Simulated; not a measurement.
# What PBE and CCSD(T) cost for C3H7FGe

C3H7FGe has 12 atoms, and is taken here as neutral and with spin multiplicity 1. A run at the CCSD(T)/def2-TZVPP level (270 basis functions) needed 6.0 min, on 4 threads of an Arm Neoverse V1.

Neighbour distances include: Ge–F 1.75 Å, Ge–C 1.96 to 2.44 Å, C–C 1.55 Å, Ge–H 1.54 Å. Single points, run with an electronic-structure code. Hardware for each run: 4 threads of an Arm Neoverse V1.

| Method | Basis | Energy (hartree) | Correlation energy (hartree) | HOMO–LUMO gap (eV) | Dipole (D) | Wall time | Notes |
| --- | --- | --- | --- | --- | --- | --- | --- |
| PBE-D4 | def2-TZVPP (270 functions) | −2294.91589 | – | 6.36 | 2.32 | 3.2 s | also forces |
| r²SCAN-D4 | def2-TZVPP (270 functions) | −2295.36326 | – | 7.02 | 2.39 | 6.5 s | also forces |
| PBE0-D4 | def2-TZVPP (270 functions) | −2294.99006 | – | 8.53 | – | 4.0 s |  |
| ωB97M-V | def2-TZVPP (270 functions) | −2295.27787 | – | 12.46 | 2.37 | 15 s | also forces |
| ωB97X-V | def2-TZVPP (270 functions) | −2295.23113 | – | 12.90 | – | 10 s |  |
| B2PLYP | def2-TZVPP (270 functions) | −2294.95013 | – | – | – | 7.5 s | 13 frozen orbitals |
| MP2 | def2-QZVPP (527 functions) | −2293.98097 | −1.34169 | – | – | 34 s | 13 frozen orbitals |
| CCSD(T) | def2-TZVPP (270 functions) | −2293.67917 | −1.09193 | – | – | 6.0 min | 13 frozen orbitals |

On like hardware and at like settings, r²SCAN-D4/def2-TZVPP took about 2.0 times as long as PBE-D4/def2-TZVPP, and ωB97M-V/def2-TZVPP about 4.7 times. No ratio to PBE-D4/def2-TZVPP is drawn for the other higher levels, since the runs differ in settings.

The CCSD(T)/def2-TZVPP run was launched with `dft run in.yaml --threads 4 --pin off --events-out ev --progress --plain --max-ram 10444MiB`.

Times are wall-clock times, each measured once on a host shared with other jobs, which makes it rough. The program was a development build of December 2026, and later builds may differ in speed. Unless noted, its times include a search for a lower state from other starts. Results belong to these settings; their convergence is not shown here.
